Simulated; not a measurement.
# CH3Cl3Sn: results and run times by method

CH3Cl3Sn has 8 atoms, and is taken here as neutral and with spin multiplicity 1. A run at the CCSD(T)/def2-SVP level (109 basis functions) needed 15 s, on 2 threads of an Arm Neoverse V1. Every run below took under a minute.

Neighbour distances include: Sn–Cl 2.41 to 2.91 Å, Sn–C 2.26 Å, C–Cl 1.81 Å, Cl–H 1.33 Å. Single points, run with an electronic-structure code. Settings: core potential. Hardware for each run: 2 threads of an Arm Neoverse V1.
- MP2 (def2-TZVPP, 249 functions; 20 frozen orbitals): 9.9 s; energy −1632.64045 hartree, correlation energy −1.07416 hartree
- CCSD(T) (def2-SVP, 109 functions; 20 frozen orbitals): 15 s; energy −1631.76639 hartree, correlation energy −0.72557 hartree

No cost ratio is given, since the runs differ in settings.

Another geometry was used too. Neighbour distances include: Sn–Cl 2.37 to 2.69 Å, Sn–C 2.38 Å, C–Cl 1.79 Å, Cl–H 1.33 Å. Single point, run with an electronic-structure code. Settings: def2-SVP (109 functions); no search from other starts; core potential. r²SCAN-D4 took 2.3 s on 2 threads of an Arm Neoverse V1. Result: energy −1634.37011 hartree.

The CCSD(T)/def2-SVP run was launched with `dft run input.yaml --threads 2 --pin off --max-ram 4350MiB --events-out events.jsonl --progress --plain --runs-dir runs`.

Times are wall-clock times, each measured once on a host shared with other jobs, which makes it rough. The times of the program are those of a development build of December 2026. Unless noted, its times include a search for a lower state from other starts. Results belong to these settings; their convergence is not shown here.
